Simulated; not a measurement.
# HfHCl2: results and run times by method

HfHCl2 has 4 atoms, and is taken here as neutral and with spin multiplicity 4, which need not be its ground state. A run at the CCSDT(Q)/def2-SVP level (73 basis functions) finished in 63 s, on one NVIDIA H100 GPU and 2 threads of an AMD EPYC 7R13 (Zen 3). Every run below took under five minutes.

Neighbour distances: Hf–Cl 2.33 Å, Hf–H 1.85 Å. Single points, computed with an electronic-structure code. Settings: def2-SVP (73 functions); unrestricted; core potential.

| Method | Energy (hartree) | Correlation energy (hartree) | Wall time | Hardware | Notes |
| --- | --- | --- | --- | --- | --- |
| PBE | −968.31529 | – | 21 s | 1 thread, AMD EPYC 7R13 (Zen 3) |  |
| r²SCAN | −968.64523 | – | 40 s | 1 thread, AMD EPYC 7R13 (Zen 3) |  |
| HF | −966.75812 | – | 2.3 s | 1 thread, AMD EPYC 7R13 (Zen 3) |  |
| B3LYP | −968.71585 | – | 12 s | 1 thread, AMD EPYC 7R13 (Zen 3) |  |
| PBE0 | −968.35829 | – | 4.8 s | 1 thread, AMD EPYC 7R13 (Zen 3) |  |
| ωB97M-V | −968.53721 | – | 21 s | 1 thread, AMD EPYC 7R13 (Zen 3) |  |
| B2PLYP | −968.19632 | – | 7.0 s | 1 thread, AMD EPYC 7R13 (Zen 3) | 14 frozen orbitals |
| RPA@PBE | −967.27752 | −0.58091 | 23 s | 1 thread, AMD EPYC 7R13 (Zen 3) | 14 frozen orbitals |
| CCSD(T) | −967.11445 | −0.35634 | 37 s | 1 thread, AMD EPYC 7R13 (Zen 3) | 14 frozen orbitals |
| CCSDT(Q) | −967.11609 | −0.35797 | 63 s | 1 × NVIDIA H100 + 2 threads, AMD EPYC 7R13 (Zen 3) | 14 frozen orbitals |

No ratio to PBE is drawn for the higher levels, because of different hardware or searches for a lower state. CCSDT(Q) lies 1.64 millihartree below CCSD(T).

The CCSDT(Q) run was launched with `dft run in.yaml --threads 2 --pin off --events-out ev --progress --plain --max-ram 24576MiB --backend cuda --devices 0, --max-vram 18GiB`.

Times are wall-clock times, each measured once on a shared host, where other jobs can slow it. Other jobs may have used the GPU too. The times of the program are those of a development build of December 2026. Unless noted, its times include a search for a lower state from other starts. The results hold for the settings shown, and need not be converged.
